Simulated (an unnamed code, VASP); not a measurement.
# Timings for ScFe: PBE and r²SCAN

The system is a crystal of composition ScFe. A run at the r²SCAN level (2 atoms, 11×11×11 k mesh) took 1.7 min in VASP, with 1 MPI rank on an Intel Xeon Platinum 8488C (Sapphire Rapids).

Starting cell: 2 atoms, space group Fm-3m, edges of 3.513 Å, angles of 60°, 15.33 Å³ per atom. Relaxation of cell and atoms, computed with the unnamed code. Further output: populations. Settings: plane waves to 420 eV with PAW; a 6×6×6 k mesh; spin-polarised; PBE. Result: relaxed volume 18.18 Å³/atom, no gap, net moment 1.35 μB.

Another cell: 2 atoms, space group Fm-3m, edges of 3.586 Å, angles of 60°, 16.30 Å³ per atom. Single point with fields on a grid, run with VASP 6.6.1. Settings: plane waves to 660 eV with PAW (Fe, Sc_sv); an 11×11×11 k mesh; no spin polarisation. r²SCAN took 1.7 min with 1 MPI rank on an Intel Xeon Platinum 8488C (Sapphire Rapids). Result: no gap, pressure 3.6 GPa.

The time of r²SCAN includes a first step with PBE, which took 25 s.

Each step of the r²SCAN run was launched with `mpirun -np 1 vasp_std > vasp.out`.

Times are wall-clock times, each measured once on a shared host, where other jobs can slow it. Results belong to these settings; their convergence is not shown here.
